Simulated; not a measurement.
# What PBE and r²SCAN cost for SnBr4

The system is a crystal of composition SnBr4. A relaxation of cell and atoms at the r²SCAN level (10 atoms, 3×3×3 k mesh) needed 6.9 min, on 2 threads of an Arm Neoverse V1, building on an earlier run. Every run below took under ten minutes.

Starting cell: 10 atoms, space group C2/m, edges of 7.356, 7.433 and 7.596 Å, angles of 107.9°, 61° and 119.7°, 31.45 Å³ per atom. Relaxation of cell and atoms, run with an electronic-structure code. Further output: DOS, Bader charges, populations and fields on a grid. Settings: plane waves to 500 eV with PAW; a 3×3×3 k mesh; no spin polarisation; started from an earlier run. r²SCAN took 6.9 min on 2 threads of an Arm Neoverse V1. Result: relaxed volume 33.49 Å³/atom, gap 1.26 eV.

Starting cell: 5 atoms, space group C2/m, edges of 5.169, 5.169 and 7.289 Å, angles of 110.1°, 110.1° and 89.5°, 34.10 Å³ per atom. Relaxation of cell and atoms, computed with an electronic-structure code. Settings: plane waves to 420 eV with PAW; a 3×3×2 k mesh; no spin polarisation. PBE took 42 s on 1 thread of an Intel Xeon Platinum 8375C (Ice Lake). Result: relaxed volume 37.96 Å³/atom, gap 0.67 eV.

The r²SCAN run was launched with `dft run input.yaml --threads 2 --pin off --max-ram 3584MiB --backend cpu --events-out ev --progress --plain --runs-dir out`.

Each time is the wall time of a single run on a host shared with other jobs, which makes it rough. The times of the program are those of a development build of December 2026. Gaps are read on the k mesh, which can miss the band edges. The results hold for the settings shown, and need not be converged.
